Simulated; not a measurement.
# CH9Al3Si: results and run times by method

CH9Al3Si (SMILES C[SiH2][Al]([AlH2])[AlH2]) has 14 atoms, and is taken here as neutral and with spin multiplicity 1. A run at the CCSD(T)/def2-TZVPP level (325 basis functions) took 22 min, on 4 threads of an Arm Neoverse V1.

Neighbour distances include: Al–Si 2.47 Å, Al–Al 2.57 Å, Si–C 1.88 Å, Si–H 1.50 Å. Single points, run with an electronic-structure code. Each run used 4 threads of an Arm Neoverse V1.

| Method | Basis | Energy (hartree) | Correlation energy (hartree) | HOMO–LUMO gap (eV) | Dipole (D) | Wall time | Notes |
| --- | --- | --- | --- | --- | --- | --- | --- |
| LDA | def2-TZVPP (325 functions) | −1055.53452 | – | 2.18 | – | 2.4 s |  |
| BLYP-D4 | def2-TZVPP (325 functions) | −1060.29058 | – | 2.31 | – | 3.9 s |  |
| B97M-V | def2-TZVPP (325 functions) | −1060.06703 | – | 2.51 | – | 17 s |  |
| r²SCAN-D4 | def2-TZVPP (325 functions) | −1060.16265 | – | 2.59 | 0.97 | 8.0 s | also forces |
| HSE06-D4 | def2-TZVPP (325 functions) | −1059.76169 | – | 3.13 | – | 7.0 s |  |
| PBE0-D4 | def2-TZVPP (325 functions) | −1059.79037 | – | 3.88 | – | 6.5 s |  |
| r²SCANh-D4 | def2-TZVPP (325 functions) | −1060.15472 | – | 3.17 | – | 9.5 s |  |
| B2PLYP | def2-TZVPP (325 functions) | −1059.77637 | – | – | – | 11 s | 21 frozen orbitals |
| MP2 | def2-QZVPP (607 functions) | −1058.40697 | −0.57198 | – | – | 45 s | 21 frozen orbitals |
| RPA@PBE | def2-TZVPP (325 functions) | −1058.80455 | −1.07343 | – | – | 11 s | 21 frozen orbitals |
| CCSD(T) | def2-TZVPP (325 functions) | −1058.44492 | −0.64134 | – | – | 22 min | 21 frozen orbitals |

On like hardware and at like settings, B2PLYP/def2-TZVPP took about 4.6 times as long as LDA/def2-TZVPP, RPA@PBE/def2-TZVPP about 4.6 times and CCSD(T)/def2-TZVPP about 560 times. No ratio to LDA/def2-TZVPP is drawn for r²SCAN-D4/def2-TZVPP or MP2/def2-QZVPP, since the runs differ in settings.

Times are wall-clock times, each measured once on a shared host, where other jobs can slow it. The program was a development build of December 2026, and later builds may differ in speed. Unless noted, its times include a search for a lower state from other starts. Results belong to these settings; their convergence is not shown here.
